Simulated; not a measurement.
How long does HSE06 take for Ta24NO60?

The system is a supercell of composition Ta24NO60 with a charge of −1 per cell. A run at the HSE06 level (85 atoms, 1×1×1 k mesh) needed 80 s, on 8 threads of an AMD EPYC 9R45 (Zen 5), building on an earlier run. Every run below took under five minutes.

Cell: 85 atoms, edges of 13.272, 13.272 and 10.709 Å, angles of 90°, 90° and 50.9°, 17.22 Å³ per atom. Single points with forces, run with an electronic-structure code. Settings: a 1×1×1 k mesh; no spin polarisation. Each run used 8 threads of an AMD EPYC 9R45 (Zen 5).

Method  Basis                         Gap (eV)  Largest force (eV/Å)  Wall time  Notes
PBEsol  PAW (an earlier set), 420 eV  1.75      0.021                 2.6 s      started from an earlier run
r²SCAN  PAW (an earlier set), 500 eV  2.13      0.269                 10 s
HSE06   PAW (an earlier set), 420 eV  3.07      0.392                 80 s       started from an earlier run; also populations and analysis of states

No ratio to PBEsol is drawn for r²SCAN or HSE06, since the runs differ in settings. The gap is 1.32 eV wider with HSE06 than with PBEsol.

The HSE06 run was launched with:
    dft run input.yaml --threads 8 --pin off --max-ram 19783MiB --backend cpu --events-out ev --progress --plain --runs-dir out

Times are wall-clock times, each measured once on a host shared with other jobs, which makes it rough. The times of the program are those of a development build of December 2026. Gaps lie between the cell's highest filled and lowest empty level on the k mesh. Results belong to these settings; their convergence is not shown here.
